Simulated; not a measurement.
# CH2ISi: results and run times by method

CH2ISi (SMILES [SiH+]=CI) has 5 atoms, and is taken here with a charge of +1 and with spin multiplicity 1. A run at the CCSD(T)/def2-TZVPP level (151 basis functions) needed 6.9 min, on 2 threads of an AMD EPYC. Every run below took under ten minutes.

Neighbour distances: C–I 2.14 Å, Si–C 1.75 Å, Si–H 1.53 Å, C–H 1.09 Å. The geometry need not be a minimum. Single points with forces, computed with an electronic-structure code. Settings: def2-TZVPP (151 functions); core potential. Each one ran with 2 threads of an AMD EPYC.
- PBE-D4: 4.7 s; energy −625.90341 hartree
- r²SCAN-D4: 8.5 s; energy −626.16701 hartree
- PBE0-D4: 5.5 s; energy −625.94542 hartree, HOMO–LUMO gap 2.53 eV
- ωB97M-V: 17 s; energy −626.04272 hartree
- CCSD(T) (10 frozen orbitals): 6.9 min; energy −625.00038 hartree, correlation energy −0.77340 hartree

With matching settings and hardware, r²SCAN-D4 took about 1.8 times as long as PBE-D4, ωB97M-V about 3.6 times and CCSD(T) about 88 times.

The CCSD(T) run was launched with `dft run in.yaml --threads 2 --pin off --events-out ev --progress --plain --max-ram 3481MiB`.

Times are wall-clock times, each measured once on a shared host, where other jobs can slow it. The program was a development build of December 2026, and later builds may differ in speed. Unless noted, its times include a search for a lower state from other starts. The results hold for the settings shown, and need not be converged.
